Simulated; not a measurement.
# What PBE and HSE06 cost for W18Se35Br

The system is a supercell of composition W18Se35Br with a charge of −1 per cell. A run at the HSE06 level (54 atoms, 1×1×1 shifted k mesh) needed 35 s, on one NVIDIA H100 GPU and 2 threads of an AMD EPYC 7R13 (Zen 3), building on an earlier run. Every run below took under a minute.

Cell: 54 atoms, edges of 9.750, 9.750 and 12.826 Å, angles of 90°, 90° and 120°, 19.55 Å³ per atom. Single points with forces, run with an electronic-structure code. Settings: a 1×1×1 shifted k mesh; no spin polarisation. Each run used one NVIDIA H100 GPU and 2 threads of an AMD EPYC 7R13 (Zen 3).
- PBE (plane waves to 550 eV with PAW (an earlier set)): 15 s; gap 0.21 eV, largest force 0.013 eV/Å
- r²SCAN (plane waves to 500 eV with PAW (an earlier set)): 8.3 s; gap 0.25 eV, largest force 0.419 eV/Å
- HSE06 (plane waves to 420 eV with PAW (an earlier set); started from an earlier run; also populations and analysis of states): 35 s; largest force 0.626 eV/Å

No ratio to PBE is drawn for r²SCAN or HSE06, since the runs differ in settings. At one k point in this cell, the results of HSE06 may be off.

Times are wall-clock times, each measured once on a shared host, where other jobs can slow it. Other jobs may have used the GPU too. The times of the program are those of a development build of December 2026. Gaps lie between the cell's highest filled and lowest empty level on the k mesh. The 1×1×1 mesh is coarse, and a denser one would cost more. The results hold for the settings shown, and need not be converged.
